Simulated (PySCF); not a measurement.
# Timings for AuN2O2F2: BLYP, B3LYP and more

AuN2O2F2 has 7 atoms, and is taken here with a charge of +1 and with spin multiplicity 1. A run at the B3LYP level (116 basis functions) needed 10 s in PySCF, on 2 threads of an Arm Neoverse N1, building on an earlier run.

Neighbour distances: Au–F 1.94 Å, Au–N 2.30 Å, N–O 1.12 Å. Single points with forces, computed with PySCF 2.14.0. Settings: Au def2-SVP with ECP60, F def2-SVP, N def2-SVP, O def2-SVP (116 functions); density fitting; started from an earlier run. Each one ran with 2 threads of an Arm Neoverse N1.
- BLYP: 74 s; energy −594.48903 hartree, HOMO–LUMO gap 0.29 eV
- r²SCAN: 17 s; energy −594.36244 hartree, HOMO–LUMO gap 0.57 eV
- B3LYP: 10 s; energy −594.53271 hartree, HOMO–LUMO gap 2.15 eV
- PBE0: 11 s; energy −594.01068 hartree, HOMO–LUMO gap 2.63 eV

No ratio to BLYP is drawn for r²SCAN, B3LYP or PBE0, because of a start from an earlier run.

The B3LYP run was launched with `OMP_NUM_THREADS=2 python run.py`.

Each time is the wall time of a single run on a shared host, where other jobs can slow it. The results hold for the settings shown, and need not be converged.
